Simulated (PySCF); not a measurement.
# Timings for C5H14OSi: ωB97X-D and PBE0

C5H14OSi (SMILES CC(C)(C)CO[SiH3]) has 21 atoms, and is taken here as neutral and with spin multiplicity 1. An NMR calculation at the PBE0/def2-SVP level (172 basis functions) needed 72 s in PySCF, on 1 thread of an Intel Xeon Platinum 8259CL (Cascade Lake). Every run below took under five minutes.

Neighbour distances include: Si–O 1.61 Å, C–O 1.40 Å, C–C 1.53 to 1.54 Å, Si–H 1.45 to 1.47 Å. NMR calculations, run with PySCF 2.14.0 (with in-house routines). Settings: def2-SVP (172 functions); density fitting. Hardware for each run: 1 thread of an Intel Xeon Platinum 8259CL (Cascade Lake).
- PBE0 (also field gradients and fields on a grid): 72 s; mean C shielding 158.4 ppm, mean H shielding 29.69 ppm, HOMO–LUMO gap 8.71 eV
- ωB97X-D: 50 s; mean C shielding 158.9 ppm, mean H shielding 29.81 ppm, HOMO–LUMO gap 12.45 eV

No cost ratio is given, since the runs differ in settings.

Each time is the wall time of a single run on a host shared with other jobs, which makes it rough. The results hold for the settings shown, and need not be converged.
